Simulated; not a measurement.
C2H5BCl2O at 2 levels of theory: results, times and hardware

C2H5BCl2O (SMILES CBC(O)(Cl)Cl) has 11 atoms, and is taken here as neutral and with spin multiplicity 1. A geometry optimisation at the PBE0/def2-SVP level (117 basis functions) finished in 66 s, on 2 threads of an Intel Xeon Platinum 8488C (Sapphire Rapids). Every run below took under five minutes.

Neighbour distances at the start include: C–Cl 1.78 to 1.82 Å, C–O 1.35 Å, B–C 1.59 to 1.63 Å, O–H 0.97 Å. Geometry optimisations, computed with an electronic-structure code. Settings: def2-SVP (117 functions).

Method  Energy (hartree)  Dipole (D)  Wall time  Hardware
PBE-D4  −1098.68371       4.45        20 s       4 threads, AMD EPYC 7B13 (Zen 3)
PBE0    −1098.76199       4.79        66 s       2 threads, Intel Xeon Platinum 8488C (Sapphire Rapids)

No ratio is drawn from the two times, since the runs differ in hardware and settings.

The PBE0 run was launched with:
    dft run input.yaml --threads 2 --pin off --max-ram 3072MiB --backend cpu --events-out ev --progress --plain --runs-dir out

Times are wall-clock times, each measured once on a host shared with other jobs, which makes it rough. The program was a development build of December 2026, and later builds may differ in speed. Unless noted, its times include a search for a lower state from other starts. Results belong to these settings; their convergence is not shown here.
